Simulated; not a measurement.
# C16H10O4S2: results and run times by method

C16H10O4S2 has 32 atoms, and is taken here with a charge of −1 and with spin multiplicity 2. A run at the PBE0-D4/def2-TZVP level (754 basis functions) took 6.0 s, on one NVIDIA H100 GPU and 2 threads of an AMD EPYC 7R13 (Zen 3). Every run below took under ten seconds.

Neighbour distances include: C–S 1.75 Å, C–O 1.37 to 1.38 Å, C–C 1.38 to 1.43 Å, S–H 1.37 Å. Single points, computed with an electronic-structure code. Settings: def2-TZVP (754 functions); unrestricted; no search from other starts; density fitting. Each one ran with one NVIDIA H100 GPU and 2 threads of an AMD EPYC 7R13 (Zen 3).

| Method | Energy (hartree) | Wall time | Notes |
| --- | --- | --- | --- |
| PBE-D4 | −1711.98270 | 4.2 s | started from an earlier run |
| PBE0-D4 | −1712.05301 | 6.0 s |  |

No cost ratio is given, since the runs differ in settings. The highest filled level lies above zero in at least one run, where the extra charge is then held only by the finite basis.

The PBE0-D4 run was launched with `dft run in.yaml --threads 2 --pin off --events-out ev --progress --plain --max-ram 31744MiB --backend cuda --devices 0, --max-vram 18GiB`.

Times are wall-clock times, each measured once on a shared host, where other jobs can slow it. Other jobs may have used the GPU too. The program was a development build of December 2026, and later builds may differ in speed. Results belong to these settings; their convergence is not shown here.
